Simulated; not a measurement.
# C6H7PS at 2 levels of theory: results, times and hardware

C6H7PS (SMILES Cc1ccpc(S)c1) has 15 atoms, and is taken here as neutral and with spin multiplicity 1. A run at the r²SCAN-D4/def2-SVP level (155 basis functions) needed 2.2 s, on 2 threads of an Intel Xeon Gold 6455B (Sapphire Rapids). Every run below took under ten seconds.

Neighbour distances include: C–S 1.77 Å, C–P 1.73 to 1.75 Å, C–C 1.38 to 1.50 Å, S–H 1.33 Å. Single points, computed with an electronic-structure code. Each one ran with 2 threads of an Intel Xeon Gold 6455B (Sapphire Rapids).

| Method | Basis | Energy (hartree) | HOMO–LUMO gap (eV) | Wall time | Notes |
| --- | --- | --- | --- | --- | --- |
| r²SCAN-D4 | def2-SVP (155 functions) | −971.79982 | 3.44 | 2.2 s | no search from other starts |
| HF | STO-3G (55 functions) | −958.57012 | – | 0.32 s |  |

No cost ratio is given, since the runs differ in settings.

The r²SCAN-D4/def2-SVP run was launched with `dft run input.yaml --threads 2 --pin off --max-ram 5220MiB --events-out events.jsonl --progress --plain --runs-dir runs`.

Times are wall-clock times, each measured once on a shared host, where other jobs can slow it. The times of the program are those of a development build of December 2026. Unless noted, its times include a search for a lower state from other starts. The results hold for the settings shown, and need not be converged.
